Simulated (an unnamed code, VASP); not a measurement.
How long does HSE06 take for HgO?

The system is a crystal of composition HgO. A run at the HSE06 level (4 atoms, 8×8×4 k mesh) needed 52 s in the unnamed code, on 2 threads of an Arm Neoverse V2.

Cell: 4 atoms, space group P6_3/mmc, edges of 3.434, 3.434 and 5.959 Å, angles of 90°, 90° and 120°, 15.21 Å³ per atom. Single points with forces, stress, populations and fields on a grid, computed with the unnamed code. Settings: no spin polarisation. Each one ran with 2 threads of an Arm Neoverse V2.

Method  Basis        k mesh   Gap (eV)  Pressure (GPa)  Wall time  Notes
PBE     PAW, 420 eV  12×12×6  none      0.0             26 s       also bands on a path, DOS and Bader charges
r²SCAN  PAW, 500 eV  12×12×6  none      −4.8            11 s
HSE06   PAW, 420 eV  8×8×4    none      −5.6            52 s

No ratio to PBE is drawn for r²SCAN or HSE06, since the runs differ in settings.

Starting cell: 4 atoms, space group P6_3/mmc, edges of 3.434, 3.434 and 5.958 Å, angles of 90°, 90° and 120°, 15.21 Å³ per atom. Relaxations of cell and atoms, run with the unnamed code. Settings: a 12×12×4 k mesh; no spin polarisation. Hardware for each run: 2 threads of an Arm Neoverse V1.

Method  Basis        Relaxed volume (Å³/atom)  Gap (eV)  Wall time  Notes
PBEsol  PAW, 420 eV  14.39                     none      15 s
r²SCAN  PAW, 500 eV  14.59                     none      35 s       also fields on a grid

No ratio is drawn from the two times, since the runs differ in settings.

Another cell: 4 atoms, space group P6_3/mmc, edges of 3.374, 3.374 and 5.919 Å, angles of 90°, 90° and 120°, 14.59 Å³ per atom. Single points with forces and stress, computed with VASP 6.6.1. Settings: plane waves to 520 eV with PAW (Hg, O); a 6×6×4 k mesh; no spin polarisation.

Method  Gap (eV)  Pressure (GPa)  Notes
PBE     none      6.0             also fields on a grid
r²SCAN  none      1.6
PBE0    none      0.0

The starting cell is the same as just above. Relaxation of cell and atoms, run with the unnamed code. Settings: plane waves to 420 eV with PAW; a 6×6×4 k mesh; no spin polarisation. HSE06 took 1.9 min on 2 threads of an Arm Neoverse V1. Result: relaxed volume 14.48 Å³/atom, no gap.

The HSE06 (single point) run was launched with:
    dft run input.yaml --threads 2 --pin off --max-ram 2662MiB --backend cpu --events-out ev --progress --plain --runs-dir out

Times are wall-clock times, each measured once on a host shared with other jobs, which makes it rough. The unnamed code was a development build of December 2026, and later builds may differ in speed. The results hold for the settings shown, and need not be converged.
